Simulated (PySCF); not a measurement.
# The cost of calculations on B6H9Br

B6H9Br has 16 atoms, and is taken here as neutral and with spin multiplicity 1. An NMR calculation at the CAM-B3LYP/pcSseg-1 level (188 basis functions) finished in 36 s in PySCF, on 1 thread of an Arm Neoverse V1. Every run below took under five minutes.

Neighbour distances: B–Br 1.96 Å, B–B 1.63 to 1.98 Å, B–H 1.17 to 1.35 Å. NMR calculation, run with PySCF 2.14.0 (with in-house routines). Settings: pcSseg-1 (188 functions); density fitting. CAM-B3LYP took 36 s on 1 thread of an Arm Neoverse V1. Result: mean H shielding 28.89 ppm, HOMO–LUMO gap 7.35 eV.

Neighbour distances: B–Br 1.96 Å, B–B 1.63 to 1.98 Å, B–H 1.17 to 1.35 Å. NMR calculation, run with PySCF 2.14.0 (with in-house routines). Settings: pcSseg-1 (188 functions); density fitting. revPBE took 59 s on 1 thread of an Arm Neoverse N1. Result: mean H shielding 28.42 ppm, HOMO–LUMO gap 3.11 eV.

Each time is the wall time of a single run on a host shared with other jobs, which makes it rough. The results hold for the settings shown, and need not be converged.
